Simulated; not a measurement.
# Timings for C2H2BrNO: B97M-V, HSE06 and more

C2H2BrNO (SMILES C#C.O=NBr) has 7 atoms, and is taken here as neutral and with spin multiplicity 1. A run at the HSE06-D3(BJ)/def2-TZVPD level (226 basis functions) finished in 24 s, on 1 thread of an Intel Xeon at 2.5 GHz (Skylake/Cascade Lake). Every run below took under a minute.

Neighbour distances: N–Br 1.97 Å, N–O 1.16 Å, C–C 1.20 Å, C–H 1.05 Å. No bond of normal length joins C2H2 and NOBr, which come within 2.38 Å. Single points, run with an electronic-structure code. Settings: def2-TZVPD (226 functions). Each one ran with 1 thread of an Intel Xeon at 2.5 GHz (Skylake/Cascade Lake).
- B97M-V: 45 s; energy −2780.96659 hartree
- HSE06-D3(BJ): 24 s; energy −2780.91419 hartree
- revPBE0: 22 s; energy −2781.17644 hartree

With matching settings and hardware, HSE06-D3(BJ) took about 0.54 times as long as B97M-V. A ratio under one can come from fewer iterations or a quieter host. No ratio to B97M-V is drawn for revPBE0, since the runs differ in settings.

The HSE06-D3(BJ) run was launched with `dft run in.yaml --threads 1 --pin off --max-ram 2610MiB --events-out events.jsonl --progress --plain --runs-dir runs`.

Each time is the wall time of a single run on a host shared with other jobs, which makes it rough. The times of the program are those of a development build of December 2026. Unless noted, its times include a search for a lower state from other starts. Results belong to these settings; their convergence is not shown here.
